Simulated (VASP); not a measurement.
# How long does r²SCAN take for InBS3?

The system is a crystal of composition InBS3. A run at the r²SCAN level (5 atoms, 8×8×8 k mesh) took 3.3 min in VASP, with 1 MPI rank on an Intel Xeon.

Cell: 5 atoms, space group Pm-3m, edges of 5.034 Å, angles of 90°, 25.51 Å³ per atom. Single points, run with VASP 6.6.1. Settings: an 8×8×8 k mesh; no spin polarisation.
- PBE (plane waves to 520 eV with PAW (B, In_d, S)): 62 s with 1 MPI rank on an Intel Xeon Platinum 8488C (Sapphire Rapids); no gap, pressure −0.1 GPa
- r²SCAN (plane waves to 550 eV with PAW (B, In_d, S)): 3.3 min with 1 MPI rank on an Intel Xeon; no gap, pressure −1.0 GPa

No cost ratio is given, since the runs differ in hardware and settings. The time of r²SCAN includes a first step with PBE, which took 52 s.

Each step of the r²SCAN run was launched with `mpirun -np 1 vasp_std > vasp.out`.

Each time is the wall time of a single run on a shared host, where other jobs can slow it. The results hold for the settings shown, and need not be converged.
